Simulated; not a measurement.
# How long does PBE-QIDH take for CuN2H5?

CuN2H5 has 8 atoms, and is taken here with a charge of −1 and with spin multiplicity 2. A run at the PBE-QIDH/def2-SVP level (84 basis functions) took 3.6 s, on 4 threads of an Arm Neoverse V1.

Neighbour distances: Cu–N 1.81 to 1.93 Å, N–H 1.02 Å. Single points, run with an electronic-structure code. Settings: unrestricted; no search from other starts. Each one ran with 4 threads of an Arm Neoverse V1.

| Method | Basis | Energy (hartree) | Wall time | Notes |
| --- | --- | --- | --- | --- |
| PBE-D4 | def2-TZVPD (167 functions) | −1752.73927 | 2.9 s | started from an earlier run |
| r²SCAN-D4 | def2-TZVPD (167 functions) | −1753.03384 | 6.0 s | started from an earlier run |
| PBE0-D4 | def2-TZVPD (167 functions) | −1752.73089 | 3.9 s | started from an earlier run |
| PBE-QIDH | def2-SVP (84 functions) | −1751.96132 | 3.6 s | 7 frozen orbitals |

No ratio to PBE-D4/def2-TZVPD is drawn for r²SCAN-D4/def2-TZVPD, PBE0-D4/def2-TZVPD or PBE-QIDH/def2-SVP, because of different settings or a start from an earlier run. The highest filled level lies above zero in at least one run, where the extra charge is then held only by the finite basis.

The PBE-QIDH/def2-SVP run was launched with `dft run in.yaml --threads 4 --pin off --events-out ev --progress --plain --max-ram 3916MiB`.

Times are wall-clock times, each measured once on a shared host, where other jobs can slow it. The program was a development build of December 2026, and later builds may differ in speed. The results hold for the settings shown, and need not be converged.
